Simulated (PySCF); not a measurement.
# C2H2LiO2: results and run times by method

C2H2LiO2 has 7 atoms, and is taken here with a charge of +1 and with spin multiplicity 1. A run at the B3LYP-D3(BJ)/def2-TZVP level (150 basis functions) needed 3.0 s in PySCF, on 1 thread of an Arm Neoverse V1. Every run below took under ten seconds.

Neighbour distances: C–O 1.21 Å, C–C 1.54 Å, Li–O 1.98 Å, C–H 1.11 Å. Single points, run with PySCF 2.14.0 (with in-house routines). Settings: def2-TZVP (150 functions); density fitting. Each one ran with 1 thread of an Arm Neoverse V1.
- BLYP-D3(BJ): 7.3 s; energy −235.23070 hartree, HOMO–LUMO gap 2.37 eV
- BP86-D3(BJ): 7.4 s; energy −235.26356 hartree, HOMO–LUMO gap 2.33 eV
- B3LYP-D3(BJ): 3.0 s; energy −235.27881 hartree, HOMO–LUMO gap 4.54 eV
- PBE0-D3(BJ): 2.8 s; energy −234.99254 hartree, HOMO–LUMO gap 5.03 eV

No ratio to BLYP-D3(BJ) is drawn for B3LYP-D3(BJ) or PBE0-D3(BJ), because of a very short run.

Each time is the wall time of a single run on a host shared with other jobs, which makes it rough. The results hold for the settings shown, and need not be converged.
